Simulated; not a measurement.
# What PBE and CCSD(T) cost for C8H8O

C8H8O has 17 atoms, and is taken here with a charge of +1 and with spin multiplicity 2. A run at the CCSD(T)/def2-TZVPP level (391 basis functions) needed 5.8 min, on one NVIDIA H100 GPU and 2 threads of an AMD EPYC 7R13 (Zen 3). Every run below took under ten minutes.

Neighbour distances: C–O 1.36 Å, C–C 1.32 to 1.39 Å, C–H 1.08 to 1.09 Å. Single points, run with an electronic-structure code. Settings: unrestricted. Hardware for each run: one NVIDIA H100 GPU and 2 threads of an AMD EPYC 7R13 (Zen 3).

| Method | Basis | Energy (hartree) | Correlation energy (hartree) | Wall time | Notes |
| --- | --- | --- | --- | --- | --- |
| PBE-D4 | def2-TZVPP (391 functions) | −384.23782 | – | 8.0 s |  |
| r²SCAN-D4 | def2-TZVPP (391 functions) | −384.49080 | – | 10 s |  |
| B3LYP-D4 | def2-TZVPP (391 functions) | −384.73516 | – | 7.0 s |  |
| PBE0-D4 | def2-TZVPP (391 functions) | −384.25736 | – | 7.5 s |  |
| ωB97M-V | def2-TZVPP (391 functions) | −384.54120 | – | 11 s |  |
| B2PLYP | def2-TZVPP (391 functions) | −384.37199 | – | 10 s | 9 frozen orbitals |
| MP2 | def2-QZVPP (753 functions) | −383.83905 | −1.51680 | 36 s | 9 frozen orbitals |
| CCSD(T) | def2-TZVPP (391 functions) | −383.86897 | −1.56292 | 5.8 min | 9 frozen orbitals |

No ratio to PBE-D4/def2-TZVPP is drawn for the higher levels, because of different settings or searches for a lower state. ⟨S²⟩ of the unrestricted determinant reaches 1.17, against 0.75 for a pure spin state.

The CCSD(T)/def2-TZVPP run was launched with `dft run in.yaml --threads 2 --pin off --events-out ev --progress --plain --max-ram 32768MiB --backend cuda --devices 0, --max-vram 18GiB`.

Each time is the wall time of a single run on a shared host, where other jobs can slow it. Other jobs may have used the GPU too. The program was a development build of December 2026, and later builds may differ in speed. Unless noted, its times include a search for a lower state from other starts. Results belong to these settings; their convergence is not shown here.
